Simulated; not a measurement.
What PBEsol and HSE06 cost for Ga3AlAs4

The system is a periodic cell of composition Ga3AlAs4. A run at the HSE06 level (96 atoms, 1×1×1 shifted k mesh) finished in 2.6 min, on one NVIDIA GB300 GPU and 8 threads of an Arm Neoverse V2.

Cell: 96 atoms, space group P1, edges of 11.961, 13.839 and 13.164 Å, angles of 90°, 22.70 Å³ per atom. Single point with forces, populations and analysis of states, run with an electronic-structure code. Settings: plane waves to 420 eV with PAW; a 1×1×1 shifted k mesh; no spin polarisation; symmetry off. HSE06 took 2.6 min on one NVIDIA GB300 GPU and 8 threads of an Arm Neoverse V2. Result: gap 2.12 eV, largest force 0.070 eV/Å.

Starting cell: 96 atoms, space group P1, edges of 11.978, 13.831 and 13.145 Å, angles of 90°, 22.69 Å³ per atom. Relaxation of the atoms and part of the cell, run with an electronic-structure code. Further output: populations. Settings: plane waves to 420 eV with PAW; a 1×1×1 shifted k mesh; no spin polarisation; symmetry off. PBEsol took 16 s on one NVIDIA GB300 GPU and 8 threads of an Arm Neoverse V2. Result: relaxed volume 22.70 Å³/atom, gap 1.33 eV.

The HSE06 run was launched with:
    dft run in.yaml --threads 8 --pin off --max-ram 118750MiB --runs-dir r --events-out ev --progress --plain --backend cuda --devices 0,

Times are wall-clock times, each measured once on a host shared with other jobs, which makes it rough. Other jobs may have used the GPU too. The program was a development build of December 2026, and later builds may differ in speed. Gaps are read on the k mesh, which can miss the band edges. The results hold for the settings shown, and need not be converged.
